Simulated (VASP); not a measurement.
# What revPBE and r²SCAN cost for HOI

The system is a periodic cell of composition HOI. A run at the r²SCAN level (6 atoms, 5×5×2 shifted k mesh) needed 10 min in VASP, with 1 MPI rank on an Intel Xeon Platinum 8259CL (Cascade Lake).

Cell: 6 atoms, space group P1, edges of 3.604, 3.586 and 8.256 Å, angles of 91.2°, 89° and 89.7°, 17.78 Å³ per atom. Single points with forces and stress, computed with VASP 6.6.1. Settings: a 5×5×2 shifted k mesh; no spin polarisation.

| Method | Basis | Gap (eV) | Pressure (GPa) | Largest force (eV/Å) | Wall time | Hardware | Notes |
| --- | --- | --- | --- | --- | --- | --- | --- |
| revPBE | PAW (H, I, O), 600 eV | none | −6.4 | 1.225 | 83 s | 1 MPI rank, Intel Xeon | also fields on a grid |
| r²SCAN | PAW (H, I, O), 660 eV | none | −8.6 | 1.450 | 10 min | 1 MPI rank, Intel Xeon Platinum 8259CL (Cascade Lake) |  |

No ratio is drawn from the two times, since the runs differ in hardware and settings. The forces show that the atoms are well away from equilibrium. The time of r²SCAN includes a first step with PBE, which took 3.0 min.

Each step of the r²SCAN run was launched with `mpirun -np 1 vasp_std > vasp.out`.

Each time is the wall time of a single run on a shared host, where other jobs can slow it. The results hold for the settings shown, and need not be converged.
